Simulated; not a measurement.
The cost of calculations on B3N3

B3N3 has 6 atoms, and is taken here as neutral and with spin multiplicity 1. A run at the CCSD(T)/def2-TZVPP level (186 basis functions) finished in 11 s, on 4 threads of an Arm Neoverse V1, building on an earlier run.

Neighbour distances: B–N 1.36 Å, B–B 1.89 Å. Single points, run with an electronic-structure code. Settings: no search from other starts. Each run used 4 threads of an Arm Neoverse V1.

Method        Basis                       Energy (hartree)  Correlation energy (hartree)  HOMO–LUMO gap (eV)  Wall time  Notes
LDA           def2-TZVP (186 functions)   −236.82478        –                             3.74                0.70 s     started from an earlier run
PBE-D4        def2-TZVP (186 functions)   −238.64736        –                             3.70                1.1 s      started from an earlier run
B97M-V        def2-TZVP (186 functions)   −238.95694        –                             4.20                3.6 s      started from an earlier run
r²SCAN-D4     def2-TZVP (186 functions)   −238.80859        –                             4.21                2.5 s      started from an earlier run; also forces
HF            STO-3G (30 functions)       −234.32286        –                             12.75               0.10 s
CAM-B3LYP-D4  def2-TZVP (186 functions)   −238.82186        –                             8.33                1.7 s      started from an earlier run
HSE06-D4      def2-TZVP (186 functions)   −238.63971        –                             5.07                1.6 s      started from an earlier run
PBE0-D4       def2-TZVP (186 functions)   −238.65224        –                             5.86                1.5 s      started from an earlier run
B2PLYP        def2-TZVP (186 functions)   −238.75177        –                             –                   2.6 s      6 frozen orbitals; started from an earlier run
MP2           def2-TZVP (186 functions)   −238.36805        −0.83498                      –                   1.4 s      6 frozen orbitals; started from an earlier run
RPA@PBE       def2-TZVP (186 functions)   −238.75706        −1.28565                      –                   2.5 s      6 frozen orbitals; started from an earlier run
CCSD(T)       def2-TZVPP (186 functions)  −238.41569        −0.88262                      –                   11 s       6 frozen orbitals; started from an earlier run

No ratio to PBE-D4/def2-TZVP is drawn for the higher levels, because of different settings or a start from an earlier run.

The CCSD(T)/def2-TZVPP run was launched with:
    dft run in.yaml --threads 4 --pin off --events-out ev --progress --plain --max-ram 3916MiB

Each time is the wall time of a single run on a shared host, where other jobs can slow it. The program was a development build of December 2026, and later builds may differ in speed. Results belong to these settings; their convergence is not shown here.
